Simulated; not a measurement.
# Te3 at 5 levels of theory: results, times and hardware

Te3 has 3 atoms, and is taken here with a charge of +1 and with spin multiplicity 2. A run at the PBE-QIDH/def2-TZVP level (150 basis functions) took 10 s, on 4 threads of an Arm Neoverse V1, building on an earlier run. Every run below took under a minute.

Neighbour distances: Te–Te 2.64 to 2.66 Å. Single points, run with an electronic-structure code. Settings: def2-TZVP (150 functions); unrestricted; no search from other starts; core potential; started from an earlier run. Hardware for each run: 4 threads of an Arm Neoverse V1.

| Method | Energy (hartree) | Wall time | Notes |
| --- | --- | --- | --- |
| PBE-D4 | −803.84041 | 3.7 s | also forces |
| r²SCAN-D4 | −804.15762 | 7.0 s |  |
| BHLYP-D4 | −803.66878 | 7.0 s |  |
| PBE0-D4 | −803.87418 | 9.0 s |  |
| PBE-QIDH | −803.36219 | 10 s | 12 frozen orbitals |

No ratio to PBE-D4 is drawn for the higher levels, since the runs differ in settings. ⟨S²⟩ of the unrestricted determinant reaches 1.68, against 0.75 for a pure spin state.

The PBE-QIDH run was launched with `dft run in.yaml --threads 4 --pin off --events-out ev --progress --plain --max-ram 3916MiB`.

Times are wall-clock times, each measured once on a shared host, where other jobs can slow it. The program was a development build of December 2026, and later builds may differ in speed. Results belong to these settings; their convergence is not shown here.
